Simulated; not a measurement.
# C2H7Sb: results and run times by method

C2H7Sb has 10 atoms, and is taken here as neutral and with spin multiplicity 1. A run at the r²SCAN-D4/def2-SVP level (89 basis functions) finished in 1.4 s, on 2 threads of an Arm Neoverse V2. Every run below took under ten seconds.

Neighbour distances: C–Sb 2.14 Å, C–C 1.32 Å, Sb–H 1.69 to 1.70 Å, C–H 1.08 Å. No bond of normal length joins C2H5Sb, H and H, which come within 0.79 Å. Single points, computed with an electronic-structure code. Hardware for each run: 2 threads of an Arm Neoverse V2.
- r²SCAN-D4 (def2-SVP, 89 functions; no search from other starts; core potential): 1.4 s; energy −320.55569 hartree
- HF (STO-3G, 44 functions): 0.28 s; energy −6330.13201 hartree

No ratio is drawn from the two times, since the runs differ in settings.

The r²SCAN-D4/def2-SVP run was launched with `dft run input.yaml --threads 2 --pin off --max-ram 4350MiB --events-out events.jsonl --progress --plain --runs-dir runs`.

Times are wall-clock times, each measured once on a host shared with other jobs, which makes it rough. The program was a development build of December 2026, and later builds may differ in speed. Unless noted, its times include a search for a lower state from other starts. The results hold for the settings shown, and need not be converged.
